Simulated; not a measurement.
# Ga32As33: results and run times by method

The system is a supercell of composition Ga32As33 with a charge of −2 per cell. A run at the HSE06 level (65 atoms, 1×1×1 shifted k mesh) needed 2.6 min, on one NVIDIA GB300 GPU and 8 threads of an Arm Neoverse V2. Every run below took under five minutes.

Cell: 65 atoms, edges of 11.320 Å, angles of 90°, 22.32 Å³ per atom. Single point with forces, populations and analysis of states, computed with an electronic-structure code. Settings: plane waves to 420 eV with PAW; a 1×1×1 shifted k mesh; spin-polarised; symmetry off. HSE06 took 2.6 min on one NVIDIA GB300 GPU and 8 threads of an Arm Neoverse V2. Result: largest force 0.299 eV/Å.

At one k point in this cell, the results of HSE06 may be off.

Starting cell: 65 atoms, edges of 11.320 Å, angles of 90°, 22.32 Å³ per atom. Its atoms' positions may differ from those above. Relaxation of the atoms, computed with an electronic-structure code. Further output: populations. Settings: plane waves to 420 eV with PAW; a 1×1×1 shifted k mesh; spin-polarised; symmetry off. PBEsol took 41 s on one NVIDIA GB300 GPU and 8 threads of an Arm Neoverse V2. Result: gap 0.04 eV, net moment 0.76 μB.

The HSE06 run was launched with `dft run in.yaml --threads 8 --pin off --max-ram 118750MiB --runs-dir r --events-out ev --progress --plain --backend cuda --devices 0,`.

Each time is the wall time of a single run on a shared host, where other jobs can slow it. Other jobs may have used the GPU too. The program was a development build of December 2026, and later builds may differ in speed. With spin, its times can include a search for a lower state. Gaps lie between the cell's highest filled and lowest empty level on the k mesh. The results hold for the settings shown, and need not be converged.
